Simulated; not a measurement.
# The cost of calculations on C2H4AuNO

C2H4AuNO has 9 atoms, and is taken here as neutral and with spin multiplicity 3, which need not be its ground state. A run at the PBE0-D4/def2-TZVP level (188 basis functions) took 25 s, on 2 threads of an Arm Neoverse V1. Every run below took under a minute.

Neighbour distances include: Au–O 1.94 Å, Au–N 1.96 Å, C–N 1.15 Å, C–C 1.45 Å. Single points, run with an electronic-structure code. Settings: def2-TZVP (188 functions); unrestricted; no search from other starts; core potential. Each run used 2 threads of an Arm Neoverse V1.
- PBE-D4 (started from an earlier run): 15 s; energy −344.06879 hartree
- r²SCAN-D4 (started from an earlier run): 34 s; energy −344.20585 hartree
- PBE0-D4: 25 s; energy −344.00706 hartree

No ratio to PBE-D4 is drawn for r²SCAN-D4 or PBE0-D4, because of different settings or a start from an earlier run.

The PBE0-D4 run was launched with `dft run in.yaml --threads 2 --pin off --events-out ev --progress --plain --max-ram 4352MiB`.

Each time is the wall time of a single run on a host shared with other jobs, which makes it rough. The program was a development build of December 2026, and later builds may differ in speed. The results hold for the settings shown, and need not be converged.
